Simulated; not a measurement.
# Timings for Sr2HfO4: PBEsol and r²SCAN

The system is a crystal of composition Sr2HfO4. A relaxation of cell and atoms at the r²SCAN+rVV10 level (7 atoms, 8×8×4 k mesh) finished in 2.5 min, on 2 threads of an AMD EPYC 7R13 (Zen 3). Every run below took under five minutes.

Starting cell: 7 atoms, space group C2/m, edges of 5.716, 5.716 and 6.488 Å, angles of 118°, 118° and 32.8°, 14.32 Å³ per atom. Relaxation of cell and atoms, run with an electronic-structure code. Settings: plane waves to 500 eV with PAW; an 8×8×4 k mesh; no spin polarisation. r²SCAN+rVV10 took 2.5 min on 2 threads of an AMD EPYC 7R13 (Zen 3). Result: relaxed volume 14.35 Å³/atom, gap 2.88 eV.

Starting cell: 14 atoms, space group P1, edges of 5.589, 11.307 and 6.473 Å, angles of 117.4°, 117.4° and 33.1°, 13.99 Å³ per atom. Relaxation of cell and atoms, computed with an electronic-structure code. Settings: plane waves to 420 eV with PAW; a 6×4×4 k mesh; no spin polarisation. PBEsol took 2.8 min on one NVIDIA H100 GPU and 2 threads of an AMD EPYC 7R13 (Zen 3). Result: relaxed volume 14.31 Å³/atom, gap 2.25 eV.

The r²SCAN+rVV10 run was launched with `dft run input.yaml --threads 2 --pin off --max-ram 29491MiB --backend cpu --events-out ev --progress --plain --runs-dir out`.

Each time is the wall time of a single run on a shared host, where other jobs can slow it. Other jobs may have used the GPU too. The program was a development build of December 2026, and later builds may differ in speed. Gaps are read on the k mesh, which can miss the band edges. The results hold for the settings shown, and need not be converged.
